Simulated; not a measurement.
How long does CCSD(T) take for C3H8OSi3?

C3H8OSi3 (SMILES C#C[Si]([SiH3])([SiH3])C=O) has 15 atoms, and is taken here as neutral and with spin multiplicity 1. A run at the CCSD(T)/def2-SVP level (150 basis functions) took 76 s, on 2 threads of an Intel Xeon at 2.5 GHz (Skylake/Cascade Lake). Every run below took under five minutes.

Neighbour distances include: Si–Si 2.35 Å, Si–C 1.83 to 1.94 Å, C–O 1.21 Å, C–C 1.22 Å. Single points, run with an electronic-structure code. Each one ran with 2 threads of an Intel Xeon at 2.5 GHz (Skylake/Cascade Lake).

Method   Basis                       Energy (hartree)  Correlation energy (hartree)  Wall time  Notes
MP2      def2-TZVPP (362 functions)  −1061.00257       −1.05234                      58 s       19 frozen orbitals
CCSD(T)  def2-SVP (150 functions)    −1060.38107       −0.96295                      76 s       19 frozen orbitals

No ratio is drawn from the two times, since the runs differ in settings.

Another geometry was used too. Neighbour distances include: Si–Si 2.33 Å, Si–C 1.86 to 1.92 Å, C–O 1.21 Å, C–C 1.20 Å. Single point, computed with an electronic-structure code. Settings: def2-SVP (150 functions); no search from other starts. r²SCAN-D4 took 6.6 s on 2 threads of an Intel Xeon at 2.5 GHz (Skylake/Cascade Lake). Result: energy −1062.12975 hartree, HOMO–LUMO gap 3.19 eV.

The CCSD(T)/def2-SVP run was launched with:
    dft run input.yaml --threads 2 --pin off --max-ram 5220MiB --events-out events.jsonl --progress --plain --runs-dir runs

Each time is the wall time of a single run on a host shared with other jobs, which makes it rough. The times of the program are those of a development build of December 2026. Unless noted, its times include a search for a lower state from other starts. The results hold for the settings shown, and need not be converged.
